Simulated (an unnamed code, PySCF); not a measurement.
# The cost of calculations on SnSiNH4Cl3

SnSiNH4Cl3 has 10 atoms, and is taken here as neutral and with spin multiplicity 1. A run at the CCSD(T)/def2-QZVPP level (514 basis functions) finished in 2.7 min in the unnamed code, on one NVIDIA H100 GPU and 2 threads of an AMD EPYC 7R13 (Zen 3).

Neighbour distances include: Sn–Cl 2.32 Å, Sn–N 1.99 Å, Si–N 1.75 Å, Si–H 1.49 Å. Single points, computed with the unnamed code. Settings: core potential.

| Method | Basis | Energy (hartree) | Dipole (D) | Wall time | Hardware | Notes |
| --- | --- | --- | --- | --- | --- | --- |
| LDA | def2-TZVPP | −1935.36963 | 2.21 | 7.0 s | 8 threads, Intel Xeon at 2.5 GHz (Skylake/Cascade Lake) | also forces |
| PBE-D4 | def2-TZVPP | −1941.01987 | 2.16 | 8.1 s | 8 threads, Intel Xeon at 2.5 GHz (Skylake/Cascade Lake) | also forces |
| B97M-V | def2-TZVPP | −1941.36277 | 2.13 | 18 s | 8 threads, Intel Xeon at 2.5 GHz (Skylake/Cascade Lake) | also forces |
| r²SCAN-D4 | def2-TZVPP | −1941.73650 | 2.24 | 13 s | 8 threads, Intel Xeon at 2.5 GHz (Skylake/Cascade Lake) | also forces |
| B3LYP-D4 | def2-TZVPP | −1941.95562 | 2.22 | 17 s | 8 threads, Intel Xeon at 2.5 GHz (Skylake/Cascade Lake) | also forces |
| PBE0-D4 | def2-TZVPP | −1941.17261 | 2.23 | 17 s | 8 threads, Intel Xeon at 2.5 GHz (Skylake/Cascade Lake) | also forces |
| ωB97M-V | def2-TZVPP | −1941.64084 | 2.18 | 28 s | 8 threads, Intel Xeon at 2.5 GHz (Skylake/Cascade Lake) | also forces |
| PBE-QIDH | def2-TZVPP | −1940.62812 | – | 18 s | 8 threads, Intel Xeon at 2.5 GHz (Skylake/Cascade Lake) |  |
| MP2 | def2-TZVPP | −1939.03003 | – | 21 s | 8 threads, Intel Xeon at 2.5 GHz (Skylake/Cascade Lake) |  |
| CCSD(T) | def2-TZVPP | −1939.14050 | – | 6.6 s | 1 × NVIDIA H100 + 2 threads, AMD EPYC 7R13 (Zen 3) |  |
| CCSD(T) | def2-QZVPP (514 functions) | −1939.46985 | – | 2.7 min | 1 × NVIDIA H100 + 2 threads, AMD EPYC 7R13 (Zen 3) |  |

At the same numerical settings on the same kind of machine, r²SCAN-D4/def2-TZVPP took about 1.6 times as long as PBE-D4/def2-TZVPP, and ωB97M-V/def2-TZVPP about 3.5 times. No ratio to PBE-D4/def2-TZVPP is drawn for some of the others, since the runs differ in hardware or settings.

Another geometry was used too. Neighbour distances include: Sn–Cl 2.30 Å, Sn–N 1.98 Å, Si–N 1.73 Å, Si–H 1.49 Å. Single points, run with PySCF 2.14.0. Settings: density fitting; core potential. Each one ran with 2 threads of an Intel Xeon Platinum 8259CL (Cascade Lake).

| Method | Basis | Energy (hartree) | Correlation energy (hartree) | HOMO–LUMO gap (eV) | Dipole (D) | Notes |
| --- | --- | --- | --- | --- | --- | --- |
| PBE-D4 | def2-TZVPP (305 functions) | −1941.01898 | – | 3.42 | 2.08 |  |
| r²SCAN-D4 | def2-TZVPP (305 functions) | −1941.73728 | – | 3.94 | 2.16 |  |
| PBE0-D4 | def2-TZVPP (305 functions) | −1941.17369 | – | 5.72 | 2.15 |  |
| PBE-QIDH | def2-TZVPP (305 functions) | −1940.63041 | – | – | – | 25 frozen orbitals |
| MP2 | def2-TZVPP (305 functions) | −1939.03162 | −1.21161 | – | – | 25 frozen orbitals |
| CCSD(T) | def2-SVP (132 functions) | −1938.00851 | −0.85136 | – | – | 25 frozen orbitals |

The CCSD(T)/def2-SVP run was launched with `python input.py`.

Each time is the wall time of a single run on a host shared with other jobs, which makes it rough. Other jobs may have used the GPU too. The times of the unnamed code are those of a development build of December 2026. Unless noted, its times include a search for a lower state from other starts. Results belong to these settings; their convergence is not shown here.
